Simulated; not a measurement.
What PBE and CCSD(T) cost for Na9

Na9 has 9 atoms, and is taken here with a charge of −1 and with spin multiplicity 1. A run at the CCSD(T)/def2-SVPD level (162 basis functions) needed 3.2 min, on 4 threads of an Arm Neoverse V2, building on an earlier run. Every run below took under five minutes.

Neighbour distances: Na–Na 3.37 to 3.97 Å. Single points, run with an electronic-structure code. Settings: no search from other starts; started from an earlier run. Each one ran with 4 threads of an Arm Neoverse V2.

Method   Basis                       Energy (hartree)  Correlation energy (hartree)  HOMO–LUMO gap (eV)  Wall time  Notes
BLYP     def2-TZVPD (315 functions)  −1460.72157       –                             0.61                13 s
PBE      def2-TZVPD (315 functions)  −1459.71477       –                             0.60                12 s       also forces
r²SCAN   def2-TZVPD (315 functions)  −1460.44907       –                             0.68                24 s
HSE06    def2-TZVPD (315 functions)  −1459.78906       –                             0.76                18 s
PBE0     def2-TZVPD (315 functions)  −1459.83152       –                             1.32                23 s
r²SCAN0  def2-TZVPD (315 functions)  −1460.38439       –                             1.33                26 s
MP2      def2-TZVPD (315 functions)  −1458.37106       −1.65301                      –                   17 s       9 frozen orbitals
CCSD(T)  def2-SVPD (162 functions)   −1456.40123       −0.21102                      –                   3.2 min    9 frozen orbitals

No ratio to PBE/def2-TZVPD is drawn for the higher levels, since the runs differ in settings. The highest filled level lies above zero in at least one run, where the extra charge is then held only by the finite basis.

The CCSD(T)/def2-SVPD run was launched with:
    dft run in.yaml --threads 4 --pin off --events-out ev --progress --plain --max-ram 4787MiB

Times are wall-clock times, each measured once on a shared host, where other jobs can slow it. The times of the program are those of a development build of December 2026. The results hold for the settings shown, and need not be converged.
